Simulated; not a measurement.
# The cost of calculations on Na2HF

The system is a crystal of composition Na2HF. A run at the HSE06 level (4 atoms, 6×6×4 k mesh) took 4.7 min, on 1 thread of an Arm Neoverse V2.

Cell: 4 atoms, space group P-6m2, edges of 3.293, 3.293 and 5.781 Å, angles of 90°, 90° and 120°, 13.58 Å³ per atom. Single points, run with an electronic-structure code. Settings: plane waves to 420 eV with PAW; no spin polarisation. Each one ran with 1 thread of an Arm Neoverse V2.

| Method | k mesh | Gap (eV) | Pressure (GPa) | Largest force (eV/Å) | Wall time | Notes |
| --- | --- | --- | --- | --- | --- | --- |
| LDA | 9×9×4 | 2.72 | −3.8 | 0.177 | 29 s | also forces, stress, bands on a path, DOS, Bader charges and populations |
| PBE | 9×9×4 | 3.20 | – | – | 3.6 s | started from an earlier run; also analysis of states |
| HSE06 | 6×6×4 | 4.40 | −1.1 | 0.076 | 4.7 min | also forces, stress, bands on a path, DOS, populations and fields on a grid |

No ratio to PBE is drawn for HSE06, since the runs differ in settings.

The HSE06 run was launched with `dft run input.yaml --threads 1 --pin off --max-ram 2048MiB --backend cpu --events-out ev --progress --plain --runs-dir out`.

Times are wall-clock times, each measured once on a host shared with other jobs, which makes it rough. The times of the program are those of a development build of December 2026. Gaps are read on the k mesh, which can miss the band edges. Results belong to these settings; their convergence is not shown here.
